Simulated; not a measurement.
# Timings for Au20: PBE, PBE0 and more

Au20 has 20 atoms, and is taken here with a charge of −1 and with spin multiplicity 2. A run at the PBE0-D4/def2-TZVP level (800 basis functions) needed 44 s, on one NVIDIA H100 GPU and 4 threads of an AMD EPYC 7R13 (Zen 3), building on an earlier run.

Neighbour distances: Au–Au 2.69 to 3.10 Å. Single points, computed with an electronic-structure code. Settings: def2-TZVP (800 functions); unrestricted; no search from other starts; density fitting; core potential; started from an earlier run. Each run used one NVIDIA H100 GPU and 4 threads of an AMD EPYC 7R13 (Zen 3).
- LDA: 16 s; energy −2712.28038 hartree
- PBE-D4 (also forces): 19 s; energy −2716.81977 hartree
- r²SCAN-D4: 22 s; energy −2717.10821 hartree
- PBE0-D4: 44 s; energy −2715.79792 hartree

No ratio to PBE-D4 is drawn for r²SCAN-D4 or PBE0-D4, since the runs differ in settings.

The PBE0-D4 run was launched with `dft run in.yaml --threads 4 --pin off --events-out ev --progress --plain --max-ram 66560MiB --backend cuda --devices 0, --max-vram 37GiB`.

Each time is the wall time of a single run on a host shared with other jobs, which makes it rough. Other jobs may have used the GPU too. The program was a development build of December 2026, and later builds may differ in speed. Results belong to these settings; their convergence is not shown here.
